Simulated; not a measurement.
# How long does CCSD(T) take for C5H2BrF3?

C5H2BrF3 (SMILES FC(F)(F)C#CC=CBr) has 11 atoms, and is taken here as neutral and with spin multiplicity 1. A run at the CCSD(T)/def2-SVP level (154 basis functions) took 68 s, on 4 threads of an Arm Neoverse V1. Every run below took under five minutes.

Neighbour distances: C–Br 1.88 Å, C–F 1.34 Å, C–C 1.21 to 1.47 Å, C–H 1.09 to 1.10 Å. Single points, run with an electronic-structure code. Each one ran with 4 threads of an Arm Neoverse V1.
- MP2 (def2-TZVPP, 324 functions; 17 frozen orbitals): 12 s; energy −3063.13690 hartree, correlation energy −1.78270 hartree
- CCSD(T) (def2-SVP, 154 functions; 17 frozen orbitals): 68 s; energy −3061.93669 hartree, correlation energy −1.48678 hartree

No cost ratio is given, since the runs differ in settings.

Another geometry was used too. Neighbour distances: C–Br 1.88 Å, C–F 1.34 Å, C–C 1.20 to 1.45 Å, C–H 1.08 Å. Single point, run with an electronic-structure code. Settings: def2-SVP (154 functions); no search from other starts. r²SCAN-D4 took 2.2 s on 4 threads of an Arm Neoverse V1. Result: energy −3064.40742 hartree.

The CCSD(T)/def2-SVP run was launched with `dft run input.yaml --threads 4 --pin off --max-ram 7830MiB --events-out events.jsonl --progress --plain --runs-dir runs`.

Each time is the wall time of a single run on a shared host, where other jobs can slow it. The times of the program are those of a development build of December 2026. Unless noted, its times include a search for a lower state from other starts. The results hold for the settings shown, and need not be converged.
